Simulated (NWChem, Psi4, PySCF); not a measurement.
# C2H4Si at 12 levels of theory: results, times and hardware

C2H4Si (SMILES C#C[SiH3]) has 7 atoms, and is taken here as neutral and with spin multiplicity 3, which need not be its ground state. A run at the CCSD(T)/6-311+G** level (98 basis functions) took 1.9 min in Psi4, on 1 thread of an Intel Xeon Platinum 8375C (Ice Lake).

Neighbour distances: Si–C 1.82 Å, C–C 1.21 Å, Si–H 1.48 Å, C–H 1.07 Å. Single points, computed with Psi4 1.11. Settings: 6-311+G** (98 functions); unrestricted.

| Method | Energy (hartree) | Correlation energy (hartree) | Dipole (D) | Wall time | Hardware | Notes |
| --- | --- | --- | --- | --- | --- | --- |
| PBE | −367.60767 | – | 0.45 | 83 s | 1 thread, Intel Xeon Platinum 8375C (Ice Lake) | also forces |
| r²SCAN | −367.79612 | – | 0.67 | 2.1 min | 1 thread, AMD EPYC 9R45 (Zen 5) | also forces |
| HF | −366.79660 | – | 0.77 | 4.5 s | 1 thread, Intel Xeon 6975P-C (Granite Rapids) |  |
| B3LYP | −367.89863 | – | 0.61 | 67 s | 1 thread, AMD EPYC 9R45 (Zen 5) |  |
| HSE06 | −367.66958 | – | 0.67 | 3.7 min | 1 thread, AMD EPYC 7R43 (Zen 3) | also forces |
| PBE0 | −367.64605 | – | 0.67 | 64 s | 1 thread, AMD EPYC 9R45 (Zen 5) | also forces |
| DSD-PBEP86 | −367.39506 | – | – | 65 s | 1 thread, Intel Xeon Platinum 8259CL (Cascade Lake) | 7 frozen orbitals; density fitting for correlation |
| MP2 | −367.11254 | −0.31593 | – | 8.1 s | 1 thread, Intel Xeon 6975P-C (Granite Rapids) | 7 frozen orbitals |
| MP3 | −367.15173 | −0.35513 | – | 37 s | 1 thread, Intel Xeon Platinum 8259CL (Cascade Lake) | 7 frozen orbitals |
| CCSD | −367.16280 | −0.36620 | – | 64 s | 1 thread, Intel Xeon 6975P-C (Granite Rapids) | 7 frozen orbitals |
| CCSD(T) | −367.17679 | −0.38019 | – | 1.9 min | 1 thread, Intel Xeon Platinum 8375C (Ice Lake) | 7 frozen orbitals |

With matching settings and hardware, PBE0 took about 0.51 times as long as r²SCAN. A ratio under one can come from fewer iterations or a quieter host. No ratio to r²SCAN is drawn for the other higher levels, since the runs differ in hardware or settings. MP2 gives 83 % of the correlation energy of CCSD(T).

The geometry is the same as above. Single points, run with PySCF 2.14.0. Settings: 6-311+G** (98 functions); unrestricted. Hardware for each run: 1 thread of an Arm Neoverse V2.

| Method | Energy (hartree) | Dipole (D) | Notes |
| --- | --- | --- | --- |
| PBE | −367.60767 | 0.45 |  |
| r²SCAN | −367.79615 | 0.67 |  |
| PBE0 | −367.64605 | 0.67 |  |
| B2PLYP | −367.65138 | – | 7 frozen orbitals |

The geometry is the same as above. Single points, run with NWChem 7.3.0. Settings: 6-311+G** (98 functions); unrestricted.

| Method | Energy (hartree) | Dipole (D) | Hardware | Notes |
| --- | --- | --- | --- | --- |
| PBE | −367.60767 | 0.45 | 1 thread, Intel Xeon Platinum 8488C (Sapphire Rapids) |  |
| r²SCAN | −367.79615 | 0.67 | 1 thread, Intel Xeon Platinum 8488C (Sapphire Rapids) |  |
| PBE0 | −367.64605 | 0.67 | 1 thread, Intel Xeon Platinum 8488C (Sapphire Rapids) |  |
| B2PLYP | −367.65138 | – | 1 thread, Intel Xeon Platinum 8375C (Ice Lake) | 7 frozen orbitals |

The CCSD(T) run was launched with `python calc.py`.

Each time is the wall time of a single run on a host shared with other jobs, which makes it rough. Results belong to these settings; their convergence is not shown here.
